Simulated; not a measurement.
# How long does r²SCAN take for CH6AlMgSi?

CH6AlMgSi has 10 atoms, and is taken here as neutral and with spin multiplicity 2. A run at the r²SCAN-D4/def2-SVP level (98 basis functions) finished in 16 s, on 2 threads of an Intel Xeon at 2.5 GHz (Skylake/Cascade Lake). Every run below took under a minute.

Neighbour distances include: Al–Si 2.50 Å, Mg–Si 2.53 Å, Mg–Al 2.77 Å, Si–C 1.95 Å. Single points, computed with an electronic-structure code. Settings: unrestricted. Hardware for each run: 2 threads of an Intel Xeon at 2.5 GHz (Skylake/Cascade Lake).

| Method | Basis | Energy (hartree) | Wall time | Notes |
| --- | --- | --- | --- | --- |
| r²SCAN-D4 | def2-SVP (98 functions) | −773.25159 | 16 s | no search from other starts |
| HF | STO-3G (38 functions) | −762.49412 | 4.8 s |  |

No cost ratio is given, since the runs differ in settings. ⟨S²⟩ of the unrestricted determinant reaches 1.39, against 0.75 for a pure spin state. A busy host probably lengthened the run of HF/STO-3G.

The r²SCAN-D4/def2-SVP run was launched with `dft run input.yaml --threads 2 --pin off --max-ram 4350MiB --events-out events.jsonl --progress --plain --runs-dir runs`.

Times are wall-clock times, each measured once on a shared host, where other jobs can slow it. The times of the program are those of a development build of December 2026. Unless noted, its times include a search for a lower state from other starts. The results hold for the settings shown, and need not be converged.
